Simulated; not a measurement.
# H2OF2: results and run times by method

H2OF2 (SMILES FF.O) has 5 atoms, and is taken here as neutral and with spin multiplicity 1. A run at the CCSD(T)/def2-TZVPPD level (154 basis functions) needed 26 s, on 2 threads of an Arm Neoverse V1.

Neighbour distances: F–F 1.39 Å, O–H 0.96 Å. No bond of normal length joins H2O and F2, which come within 2.57 Å. Single points, computed with an electronic-structure code. Each one ran with 2 threads of an Arm Neoverse V1.

| Method | Basis | Energy (hartree) | Correlation energy (hartree) | HOMO–LUMO gap (eV) | Wall time | Notes |
| --- | --- | --- | --- | --- | --- | --- |
| BLYP-D4 | def2-TZVPPD (154 functions) | −276.05756 | – | – | 1.1 s |  |
| PBE-D4 | def2-TZVPPD (154 functions) | −275.81210 | – | – | 0.95 s |  |
| B97M-V | def2-TZVPPD (154 functions) | −275.96954 | – | – | 3.8 s |  |
| r²SCAN-D4 | def2-TZVPPD (154 functions) | −275.94764 | – | – | 1.8 s |  |
| HF | STO-3G (17 functions) | −270.93707 | – | – | 0.05 s |  |
| B3LYP-D4 | def2-TZVPPD (154 functions) | −276.07295 | – | – | 1.4 s |  |
| PBE0-D4 | def2-TZVPPD (154 functions) | −275.79525 | – | 6.35 | 1.2 s |  |
| ωB97M-V | def2-TZVPPD (154 functions) | −275.99032 | – | – | 3.4 s |  |
| B2PLYP | def2-TZVPPD (154 functions) | −275.91402 | – | – | 2.4 s | 3 frozen orbitals |
| MP2 | def2-QZVPPD (264 functions) | −275.69212 | −0.85071 | – | 6.0 s | 3 frozen orbitals |
| CCSD(T) | def2-TZVPPD (154 functions) | −275.65186 | −0.82131 | – | 26 s | 3 frozen orbitals |

On like hardware and at like settings, ωB97M-V/def2-TZVPPD took about 3.0 times as long as BLYP-D4/def2-TZVPPD, B2PLYP/def2-TZVPPD about 2.1 times and CCSD(T)/def2-TZVPPD about 22 times. No ratio to BLYP-D4/def2-TZVPPD is drawn for MP2/def2-QZVPPD, since the runs differ in settings.

The CCSD(T)/def2-TZVPPD run was launched with `dft run in.yaml --threads 2 --pin off --events-out ev --progress --plain --max-ram 5222MiB`.

Times are wall-clock times, each measured once on a shared host, where other jobs can slow it. The program was a development build of December 2026, and later builds may differ in speed. Unless noted, its times include a search for a lower state from other starts. Results belong to these settings; their convergence is not shown here.
